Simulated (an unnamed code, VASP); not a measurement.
# How long does HSE06 take for In2BiN?

The system is a crystal of composition In2BiN. A run at the HSE06 level (4 atoms, 4×4×2 k mesh) needed 21 s in the unnamed code, on 4 threads of an Arm Neoverse V1.

Cell: 4 atoms, space group P-4m2, edges of 3.425, 3.425 and 8.224 Å, angles of 90°, 24.12 Å³ per atom. Single points with forces and stress, computed with the unnamed code. Settings: no spin polarisation.

| Method | Basis | k mesh | Gap (eV) | Pressure (GPa) | Largest force (eV/Å) | Wall time | Hardware | Notes |
| --- | --- | --- | --- | --- | --- | --- | --- | --- |
| PBE | PAW, 420 eV | 6×6×2 | none | 1.9 | 0.065 | 1.4 s | 4 threads, Arm Neoverse V1 |  |
| r²SCAN | PAW, 500 eV | 8×8×4 | none | 0.0 | 0.000 | 33 s | 2 threads, Arm Neoverse N1 | also bands on a path and fields on a grid |
| HSE06 | PAW, 420 eV | 4×4×2 | none | −0.3 | 0.151 | 21 s | 4 threads, Arm Neoverse V1 | also fields on a grid |

No ratio to PBE is drawn for r²SCAN or HSE06, since the runs differ in hardware or settings.

The cell is the same as above. Single points with forces and stress, run with VASP 6.6.1. Settings: no spin polarisation.

| Method | Basis | k mesh | Gap (eV) | Pressure (GPa) | Largest force (eV/Å) |
| --- | --- | --- | --- | --- | --- |
| PBE | PAW (Bi_d, In_d, N), 600 eV | 4×4×2 | none | 2.1 | 0.522 |
| r²SCAN | PAW (Bi_d, In_d, N), 660 eV | 8×8×4 | none | 0.2 | 0.036 |
| HSE06 | PAW (Bi_d, In_d, N), 520 eV | 4×4×2 | none | −0.2 | 0.184 |

Starting cell: 4 atoms, space group P-4m2, edges of 3.378, 3.378 and 8.656 Å, angles of 90°, 24.69 Å³ per atom. Relaxation of cell and atoms, run with the unnamed code. Settings: plane waves to 500 eV with PAW; an 8×8×4 k mesh; no spin polarisation. r²SCAN took 2.5 min on 2 threads of an Arm Neoverse N1. Result: relaxed volume 24.12 Å³/atom, no gap.

The HSE06 (unnamed code) run was launched with `dft run input.yaml --threads 4 --pin off --max-ram 3686MiB --backend cpu --events-out ev --progress --plain --runs-dir out`.

Each time is the wall time of a single run on a host shared with other jobs, which makes it rough. The unnamed code was a development build of December 2026, and later builds may differ in speed. The 4×4×2 mesh is coarse, and a denser one would cost more. The results hold for the settings shown, and need not be converged.
